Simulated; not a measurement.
# YCuSb2: results and run times by method

The system is a crystal of composition YCuSb2. A relaxation of cell and atoms at the r²SCAN level (8 atoms, 10×10×4 k mesh) took 9.2 min, on 1 thread of an Arm Neoverse V1. Every run below took under ten minutes.

Starting cell: 8 atoms, space group P4/nmm, edges of 4.297, 4.297 and 9.928 Å, angles of 90°, 22.92 Å³ per atom. Relaxations of cell and atoms, run with an electronic-structure code. Settings: a 10×10×4 k mesh; no spin polarisation. Hardware for each run: 1 thread of an Arm Neoverse V1.

| Method | Basis | Relaxed volume (Å³/atom) | Gap (eV) | Wall time |
| --- | --- | --- | --- | --- |
| PBE | PAW, 420 eV | 23.00 | none | 4.3 min |
| r²SCAN | PAW, 500 eV | 22.85 | none | 9.2 min |

No ratio is drawn from the two times, since the runs differ in settings.

The r²SCAN run was launched with `dft run input.yaml --threads 1 --pin off --max-ram 2560MiB --backend cpu --events-out ev --progress --plain --runs-dir out`.

Each time is the wall time of a single run on a host shared with other jobs, which makes it rough. The program was a development build of December 2026, and later builds may differ in speed. The results hold for the settings shown, and need not be converged.
